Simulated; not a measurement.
# How long does CCSD(T) take for C4H10OS2?

C4H10OS2 (SMILES CCSSCOC) has 17 atoms, and is taken here as neutral and with spin multiplicity 1. A run at the CCSD(T)/def2-SVP level (156 basis functions) needed 23 s, on 4 threads of an Intel Xeon Platinum 8488C (Sapphire Rapids).

Neighbour distances include: S–S 2.08 Å, C–S 1.84 to 1.87 Å, C–O 1.38 to 1.42 Å, C–C 1.52 Å. Single points, computed with an electronic-structure code. Each one ran with 4 threads of an Intel Xeon Platinum 8488C (Sapphire Rapids).

| Method | Basis | Energy (hartree) | Correlation energy (hartree) | Wall time | Notes |
| --- | --- | --- | --- | --- | --- |
| MP2 | def2-TZVPP (379 functions) | −1028.60267 | −1.29234 | 8.4 s | 15 frozen orbitals |
| CCSD(T) | def2-SVP (156 functions) | −1027.90371 | −1.13904 | 23 s | 15 frozen orbitals |

No cost ratio is given, since the runs differ in settings.

Another geometry was used too. Neighbour distances include: S–S 2.02 Å, C–S 1.82 to 1.84 Å, C–O 1.40 to 1.41 Å, C–C 1.51 Å. Single point, run with an electronic-structure code. Settings: def2-SVP (156 functions); no search from other starts. r²SCAN-D4 took 1.1 s on 4 threads of an Intel Xeon Platinum 8488C (Sapphire Rapids). Result: energy −1029.42343 hartree.

The CCSD(T)/def2-SVP run was launched with `dft run input.yaml --threads 4 --pin off --max-ram 7830MiB --events-out events.jsonl --progress --plain --runs-dir runs`.

Each time is the wall time of a single run on a shared host, where other jobs can slow it. The program was a development build of December 2026, and later builds may differ in speed. Unless noted, its times include a search for a lower state from other starts. Results belong to these settings; their convergence is not shown here.
